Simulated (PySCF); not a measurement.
# Timings for C3H4N2O: ωB97X and PBE0

C3H4N2O (SMILES N#CCC(N)=O) has 10 atoms, and is taken here as neutral and with spin multiplicity 1. An NMR calculation at the PBE0/pcSseg-1 level (122 basis functions) took 7.3 s in PySCF, on 1 thread of an Arm Neoverse V1. Every run below took under a minute.

Neighbour distances include: C–O 1.21 Å, C–N 1.16 to 1.35 Å, C–C 1.45 to 1.54 Å, N–H 1.01 Å. NMR calculation, computed with PySCF 2.14.0 (with in-house routines). Settings: pcSseg-1 (122 functions); density fitting. PBE0 took 7.3 s on 1 thread of an Arm Neoverse V1. Result: mean C shielding 82.2 ppm, mean H shielding 27.19 ppm, HOMO–LUMO gap 8.19 eV.

The geometry is the same as above. Single point, run with PySCF 2.14.0 (with in-house routines). Settings: ma-def2-TZVP (234 functions); density fitting; continuum solvent, dichloromethane. ωB97X-D3(BJ) took 10 s on 1 thread of an Arm Neoverse V1. Result: energy −301.68939 hartree, HOMO–LUMO gap 11.62 eV, dipole 0.91 D.

Times are wall-clock times, each measured once on a host shared with other jobs, which makes it rough. Results belong to these settings; their convergence is not shown here.
